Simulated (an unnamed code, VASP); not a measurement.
# LaOF at 2 levels of theory: results, times and hardware

The system is a periodic cell of composition LaOF. A relaxation of the atoms at the r²SCAN level (24 atoms, 2×2×2 k mesh) finished in 88 s in the unnamed code, on 8 threads of an Arm Neoverse V1.

Starting cell: 24 atoms, space group P1, edges of 7.964, 7.964 and 8.247 Å, angles of 118.9°, 118.9° and 90°, 15.92 Å³ per atom. Relaxation of the atoms, run with the unnamed code. Settings: plane waves to 500 eV with PAW; a 2×2×2 k mesh; no spin polarisation. r²SCAN took 88 s on 8 threads of an Arm Neoverse V1. Result: gap 4.82 eV.

Another cell: 24 atoms, edges of 8.085, 8.085 and 8.371 Å, angles of 118.9°, 118.9° and 90°, 16.65 Å³ per atom. Single point with forces and stress, run with VASP 6.6.1. Settings: plane waves to 600 eV with PAW (F, La, O); a 2×2×2 k mesh; no spin polarisation; PBE+U (U = 5.5 eV on F). Result: gap 4.61 eV, pressure −2.3 GPa, largest force 0.449 eV/Å.

A busy host probably lengthened the run of PBE+U.

The r²SCAN run was launched with `dft run input.yaml --threads 8 --pin off --max-ram 16384MiB --backend cpu --events-out ev --progress --plain --runs-dir out`.

Times are wall-clock times, each measured once on a shared host, where other jobs can slow it. The times of the unnamed code are those of a development build of December 2026. Gaps are read on the k mesh, which can miss the band edges. The results hold for the settings shown, and need not be converged.
